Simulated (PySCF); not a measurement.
# The cost of calculations on NaH4S2

NaH4S2 has 7 atoms, and is taken here with a charge of +1 and with spin multiplicity 1. An NMR calculation at the PBE0/pcSseg-2 level (170 basis functions) took 8.5 s in PySCF, on 1 thread of an Intel Xeon 6975P-C (Granite Rapids). Every run below took under ten seconds.

Neighbour distances: Na–S 2.80 Å, S–H 1.35 Å. TDDFT calculation with polarisability, computed with PySCF 2.14.0 (with in-house routines). Settings: def2-SVPD (104 functions); density fitting. CAM-B3LYP (6 singlets and 2 triplets) took 4.1 s on 1 thread of an Intel Xeon 6975P-C (Granite Rapids). Result: lowest singlet excitation 6.54 eV, HOMO–LUMO gap 9.38 eV.

The geometry is the same as above. NMR calculation with field gradients, run with PySCF 2.14.0 (with in-house routines). Settings: pcSseg-2 (170 functions); density fitting. PBE0 took 8.5 s on 1 thread of an Intel Xeon 6975P-C (Granite Rapids). Result: mean H shielding 29.05 ppm, HOMO–LUMO gap 7.37 eV.

Each time is the wall time of a single run on a host shared with other jobs, which makes it rough. The results hold for the settings shown, and need not be converged.
